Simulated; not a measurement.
# Timings for Al2SiH4F: PBE, CCSD(T) and more

Al2SiH4F (SMILES [F][AlH][SiH+][AlH2]) has 8 atoms, and is taken here with a charge of +1 and with spin multiplicity 1. A run at the CCSD(T)/def2-TZVPP level (213 basis functions) finished in 26 s, on 2 threads of an Intel Xeon 6975P-C (Granite Rapids).

Neighbour distances: Al–Si 2.52 Å, Al–F 1.63 Å, Si–H 1.50 Å, Al–H 1.56 to 1.57 Å. Single points, run with an electronic-structure code. Settings: def2-TZVPP (213 functions). Hardware for each run: 2 threads of an Intel Xeon 6975P-C (Granite Rapids).

| Method | Energy (hartree) | Correlation energy (hartree) | HOMO–LUMO gap (eV) | Wall time | Notes |
| --- | --- | --- | --- | --- | --- |
| PBE-D4 | −875.88857 | – | – | 1.6 s |  |
| r²SCAN-D4 | −876.28110 | – | – | 2.7 s |  |
| B3LYP-D4 | −876.49043 | – | – | 2.0 s |  |
| PBE0-D4 | −875.96164 | – | 3.70 | 2.3 s |  |
| ωB97M-V | −876.32039 | – | – | 6.0 s |  |
| CCSD(T) | −874.93705 | −0.55071 | – | 26 s | 16 frozen orbitals |

At the same numerical settings on the same kind of machine, r²SCAN-D4 took about 1.7 times as long as PBE-D4, ωB97M-V about 3.7 times and CCSD(T) about 16 times.

The CCSD(T) run was launched with `dft run in.yaml --threads 2 --pin off --events-out ev --progress --plain --max-ram 4352MiB`.

Each time is the wall time of a single run on a shared host, where other jobs can slow it. The times of the program are those of a development build of December 2026. Unless noted, its times include a search for a lower state from other starts. The results hold for the settings shown, and need not be converged.
